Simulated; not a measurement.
# What PBE and r²SCAN cost for CH9BN2O

CH9BN2O has 14 atoms, and is taken here as neutral and with spin multiplicity 1. A geometry optimisation at the r²SCAN-D4/6-31G* level (93 basis functions) took 93 s, on 2 threads of an Arm Neoverse V1. Every run below took under five minutes.

Neighbour distances at the start include: C–O 1.42 Å, B–N 1.42 Å, O–H 0.99 Å, N–H 1.01 Å. No bond of normal length joins BN2H5 and CH4O, which come within 1.86 Å. Geometry optimisation, computed with an electronic-structure code. Settings: 6-31G* (93 functions). r²SCAN-D4 took 93 s on 2 threads of an Arm Neoverse V1. Result: energy −252.99803 hartree, dipole 3.18 D.

Neighbour distances at the start include: C–O 1.41 Å, B–N 1.41 to 1.50 Å, O–H 0.99 Å, N–H 1.02 Å. No bond of normal length joins BN2H5 and CH4O, which come within 2.25 Å. Geometry optimisation, computed with an electronic-structure code. Settings: def2-SVP (115 functions). PBE-D4 took 13 s on 4 threads of an Arm Neoverse V2. Result: energy −252.66585 hartree, dipole 2.59 D.

The r²SCAN-D4/6-31G* run was launched with `dft run input.yaml --threads 2 --pin off --max-ram 3072MiB --backend cpu --events-out ev --progress --plain --runs-dir out`.

Times are wall-clock times, each measured once on a shared host, where other jobs can slow it. The times of the program are those of a development build of December 2026. Unless noted, its times include a search for a lower state from other starts. The results hold for the settings shown, and need not be converged.
